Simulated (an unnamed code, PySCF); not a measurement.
# Timings for C2H11NSi2: MP2 and more

C2H11NSi2 (SMILES C[SiH](N)C[SiH3]) has 16 atoms, and is taken here as neutral and with spin multiplicity 1. A run at the MP2/def2-TZVPP level (331 basis functions) needed 7.8 s in the unnamed code, on 2 threads of an Intel Xeon 6975P-C (Granite Rapids).

Neighbour distances include: Si–N 1.74 Å, Si–C 1.87 to 1.88 Å, Si–H 1.50 to 1.51 Å, N–H 1.02 Å. NMR calculations, run with PySCF 2.14.0 (with in-house routines). Settings: density fitting. Each run used 1 thread of an Arm Neoverse V1.
- KT2 (pcSseg-2, 348 functions): mean C shielding 184.5 ppm, mean H shielding 29.51 ppm, HOMO–LUMO gap 5.48 eV
- PBE0 (pcSseg-1, 154 functions; continuum solvent, chloroform): mean C shielding 188.7 ppm, mean H shielding 29.64 ppm, HOMO–LUMO gap 8.13 eV

Neighbour distances include: Si–N 1.74 Å, Si–C 1.87 to 1.88 Å, Si–H 1.50 to 1.51 Å, N–H 1.02 Å. Single points, computed with the unnamed code. Each one ran with 2 threads of an Intel Xeon 6975P-C (Granite Rapids).
- MP2 (def2-TZVPP, 331 functions; 13 frozen orbitals): 7.8 s; energy −715.41560 hartree, correlation energy −0.82922 hartree
- CCSD(T) (def2-SVP, 133 functions; 13 frozen orbitals): 8.1 s; energy −714.98345 hartree, correlation energy −0.76231 hartree

No cost ratio is given, since the runs differ in settings.

Another geometry was used too. Neighbour distances include: Si–N 1.73 Å, Si–C 1.89 to 1.90 Å, Si–H 1.47 to 1.48 Å, N–H 1.01 Å. Single point, computed with the unnamed code. Settings: def2-SVP (133 functions); no search from other starts. r²SCAN-D4 took 1.9 s on 4 threads of an Arm Neoverse V1. Result: energy −716.19095 hartree.

The MP2/def2-TZVPP run was launched with `dft run input.yaml --threads 2 --pin off --max-ram 5220MiB --events-out events.jsonl --progress --plain --runs-dir runs`.

Times are wall-clock times, each measured once on a shared host, where other jobs can slow it. The unnamed code was a development build of December 2026, and later builds may differ in speed. Unless noted, its times include a search for a lower state from other starts. The results hold for the settings shown, and need not be converged.
